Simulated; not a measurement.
# What PBE and r²SCAN cost for Hf16B

The system is a supercell of composition Hf16B. A run at the r²SCAN level (17 atoms, 3×3×2 k mesh) took 38 s, on 8 threads of an AMD EPYC 7R43 (Zen 3). Every run below took under ten minutes.

Cell: 17 atoms, edges of 6.411, 6.411 and 10.122 Å, angles of 90°, 90° and 120°, 21.19 Å³ per atom. Single points with forces, computed with an electronic-structure code. Settings: no spin polarisation. Hardware for each run: 8 threads of an AMD EPYC 7R43 (Zen 3).
- PBE (plane waves to 420 eV with PAW (an earlier set); 6×6×4 mesh): 6.3 min; no gap, largest force 0.094 eV/Å
- r²SCAN (plane waves to 500 eV with PAW (an earlier set); 3×3×2 mesh): 38 s; no gap, largest force 0.116 eV/Å

No cost ratio is given, since the runs differ in settings.

The r²SCAN run was launched with `dft run input.yaml --threads 8 --pin off --max-ram 18841MiB --backend cpu --events-out ev --progress --plain --runs-dir out`.

Each time is the wall time of a single run on a shared host, where other jobs can slow it. The times of the program are those of a development build of December 2026. Results belong to these settings; their convergence is not shown here.
